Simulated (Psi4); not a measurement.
# What revPBE and B3LYP cost for SnH3Se

SnH3Se (SMILES [SeH][SnH2]) has 5 atoms, and is taken here as neutral and with spin multiplicity 4, which need not be its ground state. A run at the B3LYP/def2-TZVP level (116 basis functions) took 42 s in Psi4, on 1 thread of an Intel Xeon 6975P-C (Granite Rapids).

Neighbour distances: Sn–Se 2.54 Å, Sn–H 1.72 to 1.73 Å, Se–H 1.47 Å. Single points, computed with Psi4 1.11. Settings: def2-TZVP (116 functions); unrestricted; core potential.

| Method | Energy (hartree) | Dipole (D) | Wall time | Hardware | Notes |
| --- | --- | --- | --- | --- | --- |
| revPBE | −2617.31580 | 3.35 | 70 s | 1 thread, Intel Xeon Platinum 8375C (Ice Lake) | also forces |
| TPSS | −2617.31313 | 3.29 | 2.7 min | 1 thread, Intel Xeon Platinum 8375C (Ice Lake) | also forces |
| r²SCAN | −2617.53351 | 3.46 | 1.9 min | 1 thread, Intel Xeon Platinum 8375C (Ice Lake) |  |
| B3LYP | −2617.57507 | 3.37 | 42 s | 1 thread, Intel Xeon 6975P-C (Granite Rapids) | also forces |
| PBE0 | −2617.18428 | 3.58 | 47 s | 1 thread, Intel Xeon 6975P-C (Granite Rapids) | also forces |

At the same numerical settings on the same kind of machine, TPSS took about 2.3 times as long as revPBE. No ratio to revPBE is drawn for r²SCAN, B3LYP or PBE0, since the runs differ in hardware or settings.

The B3LYP run was launched with `python calc.py`.

Each time is the wall time of a single run on a host shared with other jobs, which makes it rough. The results hold for the settings shown, and need not be converged.
